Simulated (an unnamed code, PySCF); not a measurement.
# How long does CCSD(T) take for C3H6BBrO?

C3H6BBrO (SMILES C=CCB(O)Br) has 12 atoms, and is taken here as neutral and with spin multiplicity 1. A run at the CCSD(T)/def2-SVP level (132 basis functions) finished in 23 s in the unnamed code, on 4 threads of an Arm Neoverse V1.

Neighbour distances include: B–Br 1.97 Å, B–O 1.34 Å, C–C 1.34 to 1.51 Å, B–C 1.58 Å. Single points, run with the unnamed code. Each one ran with 4 threads of an Arm Neoverse V1.

| Method | Basis | Energy (hartree) | Correlation energy (hartree) | Wall time | Notes |
| --- | --- | --- | --- | --- | --- |
| MP2 | def2-TZVPP (287 functions) | −2790.33668 | −1.10548 | 6.9 s | 14 frozen orbitals |
| CCSD(T) | def2-SVP (132 functions) | −2789.64810 | −0.97800 | 23 s | 14 frozen orbitals |

No ratio is drawn from the two times, since the runs differ in settings.

Another geometry was used too. Neighbour distances include: B–Br 1.92 Å, B–O 1.32 Å, C–C 1.32 to 1.50 Å, B–C 1.59 Å. TDDFT calculation with polarisability and fields on a grid, computed with PySCF 2.14.0 (with in-house routines). Settings: def2-SVPD (192 functions); density fitting; PBE0 (6 singlets and 2 triplets). Result: lowest singlet excitation 5.95 eV, HOMO–LUMO gap 7.09 eV.

Neighbour distances include: B–Br 1.92 Å, B–O 1.32 Å, C–C 1.32 to 1.50 Å, B–C 1.59 Å. Single point, computed with the unnamed code. Settings: def2-SVP (132 functions); no search from other starts. r²SCAN-D4 took 1.7 s on 4 threads of an Arm Neoverse V1. Result: energy −2791.62960 hartree.

The CCSD(T)/def2-SVP run was launched with `dft run input.yaml --threads 4 --pin off --max-ram 7830MiB --events-out events.jsonl --progress --plain --runs-dir runs`.

Each time is the wall time of a single run on a host shared with other jobs, which makes it rough. The times of the unnamed code are those of a development build of December 2026. Unless noted, its times include a search for a lower state from other starts. The results hold for the settings shown, and need not be converged.
